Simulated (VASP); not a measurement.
# Timings for In2TeBr4: PBE and r²SCAN

The system is a crystal of composition In2TeBr4. A run at the r²SCAN level (7 atoms, 4×6×4 k mesh) needed 23 min in VASP, with 1 MPI rank on an Intel Xeon.

Cell: 7 atoms, space group Pm, edges of 6.907, 4.539 and 8.808 Å, angles of 90°, 90.8° and 90°, 39.44 Å³ per atom. Single points with forces and stress, run with VASP 6.6.1. Settings: a 4×6×4 k mesh; no spin polarisation. Hardware for each run: 1 MPI rank on an Intel Xeon.

| Method | Basis | Gap (eV) | Pressure (GPa) | Largest force (eV/Å) | Wall time | Notes |
| --- | --- | --- | --- | --- | --- | --- |
| PBE | PAW (Br, In_d, Te), 500 eV | 1.63 | 0.0 | 0.010 | 6.0 min |  |
| r²SCAN | PAW (Br, In_d, Te), 550 eV | 1.89 | −0.9 | 0.245 | 23 min | also fields on a grid |

No ratio is drawn from the two times, since the runs differ in settings. The time of r²SCAN includes a first step with PBE, which took 6.1 min.

Each step of the r²SCAN run was launched with `mpirun -np 1 vasp_std > vasp.out`.

Times are wall-clock times, each measured once on a host shared with other jobs, which makes it rough. Gaps are read on the k mesh, which can miss the band edges. Results belong to these settings; their convergence is not shown here.
